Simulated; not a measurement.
C10H14Cl2FeO4 at 6 levels of theory: results, times and hardware

C10H14Cl2FeO4 has 31 atoms, and is taken here with a charge of −1 and with spin multiplicity 2. A run at the MP2/def2-SVP level (333 basis functions) took 1.8 min, on 8 threads of an Arm Neoverse V2, building on an earlier run. Every run below took under five minutes.

Neighbour distances include: Fe–Cl 2.29 Å, Fe–O 1.91 Å, C–O 1.27 Å, C–C 1.41 to 1.52 Å. Single points, run with an electronic-structure code. Settings: unrestricted; no search from other starts; started from an earlier run. Hardware for each run: 8 threads of an Arm Neoverse V2.

Method     Basis                      Energy (hartree)  Correlation energy (hartree)  Wall time  Notes
LDA        def2-TZVP (637 functions)  −2863.96158       –                             18 s       density fitting
PBE-D4     def2-TZVP (637 functions)  −2873.69108       –                             33 s       density fitting
r²SCAN-D4  def2-TZVP (637 functions)  −2874.64824       –                             83 s       density fitting
HF         STO-3G (120 functions)     −2835.84089       –                             17 s
PBE0-D4    def2-TZVP (637 functions)  −2873.75734       –                             2.5 min    density fitting
MP2        def2-SVP (333 functions)   −2869.53582       −2.66795                      1.8 min    29 frozen orbitals

No ratio to PBE-D4/def2-TZVP is drawn for r²SCAN-D4/def2-TZVP, PBE0-D4/def2-TZVP or MP2/def2-SVP, because of different settings or a start from an earlier run. ⟨S²⟩ of the unrestricted determinant reaches 2.47, against 0.75 for a pure spin state.

The MP2/def2-SVP run was launched with:
    dft run in.yaml --threads 8 --pin off --events-out ev --progress --plain --max-ram 19148MiB

Each time is the wall time of a single run on a shared host, where other jobs can slow it. The times of the program are those of a development build of December 2026. Results belong to these settings; their convergence is not shown here.
